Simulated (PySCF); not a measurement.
The cost of calculations on C12H10

C12H10 has 22 atoms, and is taken here with a charge of +1 and with spin multiplicity 2. A run at the ωB97X-D3(BJ)/ma-def2-SVP level (266 basis functions) finished in 73 s in PySCF, on 1 thread of an Arm Neoverse V1. Every run below took under five minutes.

Neighbour distances: C–C 1.34 to 1.47 Å, C–H 1.09 to 1.10 Å. Single points, run with PySCF 2.14.0 (with in-house routines). Settings: unrestricted; density fitting. Each run used 1 thread of an Arm Neoverse V1.

Method        Basis                        Energy (hartree)  Wall time
B97-2         def2-SVP (218 functions)     −462.52192        37 s
ωB97X-D3(BJ)  ma-def2-SVP (266 functions)  −462.90353        73 s

No cost ratio is given, since the runs differ in settings.

Each time is the wall time of a single run on a shared host, where other jobs can slow it. The results hold for the settings shown, and need not be converged.
